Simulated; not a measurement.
# Timings for Sr4Te4: PBE, PBE0 and more

Sr4Te4 has 8 atoms, and is taken here with a charge of −1 and with spin multiplicity 2. A run at the PBE0-D4/def2-SVP level (196 basis functions) took 27 s, on 4 threads of an Arm Neoverse V1.

Neighbour distances: Sr–Te 3.04 Å. Single points, run with an electronic-structure code. Settings: def2-SVP (196 functions); unrestricted; no search from other starts; core potential. Each one ran with 4 threads of an Arm Neoverse V1.

| Method | Energy (hartree) | Wall time | Notes |
| --- | --- | --- | --- |
| LDA | −1193.42306 | 6.0 s | started from an earlier run |
| PBE-D4 | −1195.34410 | 15 s | started from an earlier run |
| PBE0-D4 | −1195.40524 | 27 s |  |

No ratio to PBE-D4 is drawn for PBE0-D4, since the runs differ in settings.

The PBE0-D4 run was launched with `dft run in.yaml --threads 4 --pin off --events-out ev --progress --plain --max-ram 4787MiB`.

Times are wall-clock times, each measured once on a shared host, where other jobs can slow it. The program was a development build of December 2026, and later builds may differ in speed. Results belong to these settings; their convergence is not shown here.
